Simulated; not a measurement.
# Ti2BiO3: results and run times by method

The system is a crystal of composition Ti2BiO3. A run at the r²SCAN level (6 atoms, 12×12×4 k mesh) needed 16 s, on 1 thread of an Intel Xeon 6975P-C (Granite Rapids). Every run below took under a minute.

Cell: 6 atoms, space group P-3m1, edges of 3.114, 3.114 and 12.141 Å, angles of 90°, 90° and 120°, 17.00 Å³ per atom. Single points with forces and stress, run with an electronic-structure code. Settings: a 12×12×4 k mesh; no spin polarisation. Hardware for each run: 1 thread of an Intel Xeon 6975P-C (Granite Rapids).

| Method | Basis | Gap (eV) | Pressure (GPa) | Largest force (eV/Å) | Wall time | Notes |
| --- | --- | --- | --- | --- | --- | --- |
| PBE | PAW, 420 eV | none | 0.0 | 0.001 | 51 s | also bands on a path, DOS, Bader charges, populations and fields on a grid |
| r²SCAN | PAW, 500 eV | none | −2.7 | 0.299 | 16 s |  |

No ratio is drawn from the two times, since the runs differ in settings.

The r²SCAN run was launched with `dft run input.yaml --threads 1 --pin off --max-ram 2560MiB --backend cpu --events-out ev --progress --plain --runs-dir out`.

Each time is the wall time of a single run on a host shared with other jobs, which makes it rough. The times of the program are those of a development build of December 2026. The results hold for the settings shown, and need not be converged.
